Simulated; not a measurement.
# Timings for Si3S6: PBE, PBE0 and more

Si3S6 has 9 atoms, and is taken here with a charge of −1 and with spin multiplicity 2. A run at the PBE0-D4/def2-TZVPD level (405 basis functions) took 32 s, on 4 threads of an Intel Xeon Platinum 8488C (Sapphire Rapids), building on an earlier run. Every run below took under a minute.

Neighbour distances: Si–S 1.99 to 2.27 Å. Single points, computed with an electronic-structure code. Settings: def2-TZVPD (405 functions); unrestricted; no search from other starts; started from an earlier run. Each one ran with 4 threads of an Intel Xeon Platinum 8488C (Sapphire Rapids).
- PBE-D4 (also forces): 14 s; energy −3256.72568 hartree
- r²SCAN-D4: 27 s; energy −3257.92274 hartree
- PBE0-D4: 32 s; energy −3256.97918 hartree

No ratio to PBE-D4 is drawn for r²SCAN-D4 or PBE0-D4, since the runs differ in settings.

The PBE0-D4 run was launched with `dft run in.yaml --threads 4 --pin off --events-out ev --progress --plain --max-ram 6963MiB`.

Each time is the wall time of a single run on a host shared with other jobs, which makes it rough. The times of the program are those of a development build of December 2026. Results belong to these settings; their convergence is not shown here.
